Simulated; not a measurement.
Cr2N2 at 8 levels of theory: results, times and hardware

Cr2N2 has 4 atoms, and is taken here as neutral and with spin multiplicity 5, which need not be its ground state. A run at the RPA@PBE/def2-TZVP level (152 basis functions) finished in 7.5 s, on 4 threads of an Arm Neoverse V2, building on an earlier run. Every run below took under a minute.

Neighbour distances: Cr–Cr 2.53 Å, Cr–N 1.89 to 2.18 Å, N–N 1.21 Å. Single points, computed with an electronic-structure code. Settings: def2-TZVP (152 functions); unrestricted; no search from other starts; started from an earlier run. Hardware for each run: 4 threads of an Arm Neoverse V2.

Method     Energy (hartree)  Correlation energy (hartree)  Wall time  Notes
PBE-D4     −2197.84292       –                             9.0 s
r²SCAN-D4  −2198.30203       –                             24 s
B3LYP-D4   −2198.42701       –                             22 s
HSE06-D4   −2197.81537       –                             14 s
PBE0-D4    −2197.83456       –                             14 s
B2PLYP     −2197.88858       –                             12 s       12 frozen orbitals
MP2        −2196.53168       −1.04167                      4.4 s      12 frozen orbitals
RPA@PBE    −2197.07964       −1.87044                      7.5 s      12 frozen orbitals

No ratio to PBE-D4 is drawn for the higher levels, because of a start from an earlier run. ⟨S²⟩ of the unrestricted determinant reaches 9.83, against 6.00 for a pure spin state.

The RPA@PBE run was launched with:
    dft run in.yaml --threads 4 --pin off --events-out ev --progress --plain --max-ram 3916MiB

Times are wall-clock times, each measured once on a host shared with other jobs, which makes it rough. The program was a development build of December 2026, and later builds may differ in speed. The results hold for the settings shown, and need not be converged.
